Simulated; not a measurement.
# C3HF2 at 2 levels of theory: results, times and hardware

C3HF2 (SMILES [CH+]=C=C(F)F) has 6 atoms, and is taken here with a charge of +1 and with spin multiplicity 3, which need not be its ground state. A run at the PBE0/def2-TZVPD level (200 basis functions) took 19 s, on 2 threads of an Arm Neoverse V1. Every run below took under a minute.

Neighbour distances: C–F 1.25 Å, C–C 1.21 to 1.37 Å, C–H 1.08 Å. Single point, run with an electronic-structure code. Settings: def2-TZVPD (200 functions); unrestricted. PBE0 took 19 s on 2 threads of an Arm Neoverse V1. Result: energy −313.85303 hartree.

Another geometry was used too. Neighbour distances: C–F 1.26 Å, C–C 1.22 to 1.38 Å, C–H 1.07 Å. Single point, run with an electronic-structure code. Settings: def2-SVP (75 functions); unrestricted; no search from other starts. r²SCAN-D4 took 3.9 s on 2 threads of an Arm Neoverse V1. Result: energy −313.65825 hartree.

The PBE0/def2-TZVPD run was launched with `dft run input.yaml --threads 2 --pin off --max-ram 4350MiB --events-out events.jsonl --progress --plain --runs-dir runs`.

Each time is the wall time of a single run on a shared host, where other jobs can slow it. The program was a development build of December 2026, and later builds may differ in speed. Unless noted, its times include a search for a lower state from other starts. The results hold for the settings shown, and need not be converged.
